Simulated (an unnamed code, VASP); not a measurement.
# How long does HSE06 take for Si63O?

The system is a supercell of composition Si63O with a charge of +1 per cell. A run at the HSE06 level (64 atoms, 1×1×1 shifted k mesh) took 35 s in the unnamed code, on one NVIDIA GB300 GPU and 8 threads of an Arm Neoverse V2.

Cell: 64 atoms, edges of 10.866 Å, angles of 90°, 20.04 Å³ per atom. Single points with forces, populations and analysis of states, run with the unnamed code. Settings: a 1×1×1 shifted k mesh; spin-polarised; symmetry off. Hardware for each run: one NVIDIA GB300 GPU and 8 threads of an Arm Neoverse V2.

| Method | Basis | Gap (eV) | Largest force (eV/Å) | Net moment (μB) | Wall time |
| --- | --- | --- | --- | --- | --- |
| r²SCAN | PAW, 500 eV | 0.49 | 0.081 | 1.00 | 8.3 s |
| HSE06 | PAW, 420 eV | 0.82 | 0.120 | 1.00 | 35 s |

No ratio is drawn from the two times, since the runs differ in settings.

Another structure of this composition: 64 atoms, edges of 10.161, 10.690 and 14.247 Å, angles of 108.3°, 92.9° and 109.8°, 21.26 Å³ per atom. Single point with forces, stress and populations, run with VASP 6.6.1. Settings: plane waves to 520 eV with PAW (O, Si); a 1×1×1 k mesh; spin-polarised; PBE. Result: largest force 0.152 eV/Å.

The HSE06 run was launched with `dft run in.yaml --threads 8 --pin off --max-ram 118750MiB --runs-dir r --events-out ev --progress --plain --backend cuda --devices 0,`.

Times are wall-clock times, each measured once on a host shared with other jobs, which makes it rough. Other jobs may have used the GPU too. The times of the unnamed code are those of a development build of December 2026. With spin, its times can include a search for a lower state. Gaps lie between the cell's highest filled and lowest empty level on the k mesh. Results belong to these settings; their convergence is not shown here.
